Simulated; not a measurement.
C4H4 at 2 levels of theory: results, times and hardware

C4H4 (SMILES C1=C2CC12) has 8 atoms, and is taken here as neutral and with spin multiplicity 1. A run at the r²SCAN-D4/def2-SVP level (76 basis functions) finished in 4.2 s, on 1 thread of an AMD EPYC (Zen 3). Every run below took under ten seconds.

Neighbour distances: C–C 1.36 to 1.79 Å, C–H 1.07 to 1.09 Å. Single points, computed with an electronic-structure code. Each run used 1 thread of an AMD EPYC (Zen 3).

Method     Basis                    Energy (hartree)  Wall time  Notes
r²SCAN-D4  def2-SVP (76 functions)  −154.45431        4.2 s      no search from other starts
HF         STO-3G (24 functions)    −151.72328        0.52 s

No cost ratio is given, since the runs differ in settings.

The r²SCAN-D4/def2-SVP run was launched with:
    dft run input.yaml --threads 1 --pin off --max-ram 2610MiB --events-out events.jsonl --progress --plain --runs-dir runs

Times are wall-clock times, each measured once on a host shared with other jobs, which makes it rough. The times of the program are those of a development build of December 2026. Unless noted, its times include a search for a lower state from other starts. The results hold for the settings shown, and need not be converged.
